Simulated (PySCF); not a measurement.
# How long does PBE0 take for C5H5NOSe?

C5H5NOSe (SMILES N#CC1C=COC[Se]1) has 13 atoms, and is taken here as neutral and with spin multiplicity 1. A run at the PBE0/def2-SVP level (155 basis functions) finished in 10 s in PySCF, on 1 thread of an Arm Neoverse V1.

Neighbour distances include: C–Se 1.98 to 2.01 Å, C–O 1.35 to 1.38 Å, C–N 1.14 Å, C–C 1.33 to 1.50 Å. Single points, run with PySCF 2.14.0 (with in-house routines). Settings: density fitting. Each one ran with 1 thread of an Arm Neoverse V1.
- revPBE (pcseg-1, 150 functions): 22 s; energy −2724.39245 hartree, HOMO–LUMO gap 3.82 eV, dipole 2.88 D
- PBE0 (def2-SVP, 155 functions; continuum solvent, tetrahydrofuran): 10 s; energy −2723.83219 hartree, HOMO–LUMO gap 5.95 eV, dipole 3.46 D

No ratio is drawn from the two times, since the runs differ in settings.

Times are wall-clock times, each measured once on a shared host, where other jobs can slow it. Results belong to these settings; their convergence is not shown here.
